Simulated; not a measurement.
# CH5FGaSi at 2 levels of theory: results, times and hardware

CH5FGaSi has 9 atoms, and is taken here as neutral and with spin multiplicity 2. A run at the r²SCAN-D4/def2-SVP level (103 basis functions) took 2.0 s, on 2 threads of an Intel Xeon 6975P-C (Granite Rapids). Every run below took under ten seconds.

Neighbour distances include: Ga–C 2.30 Å, Si–F 1.66 Å, Si–C 1.87 Å, Si–H 1.46 Å. No bond of normal length joins CH4FGaSi and H, which come within 1.95 Å. Single points, computed with an electronic-structure code. Settings: unrestricted. Hardware for each run: 2 threads of an Intel Xeon 6975P-C (Granite Rapids).

| Method | Basis | Energy (hartree) | Wall time | Notes |
| --- | --- | --- | --- | --- |
| r²SCAN-D4 | def2-SVP (103 functions) | −2354.73906 | 2.0 s | no search from other starts |
| HF | STO-3G (42 functions) | −2324.86976 | 2.8 s |  |

No cost ratio is given, since the runs differ in settings. ⟨S²⟩ of the unrestricted determinant reaches 1.29, against 0.75 for a pure spin state.

The r²SCAN-D4/def2-SVP run was launched with `dft run input.yaml --threads 2 --pin off --max-ram 4350MiB --events-out events.jsonl --progress --plain --runs-dir runs`.

Each time is the wall time of a single run on a host shared with other jobs, which makes it rough. The times of the program are those of a development build of December 2026. Unless noted, its times include a search for a lower state from other starts. Results belong to these settings; their convergence is not shown here.
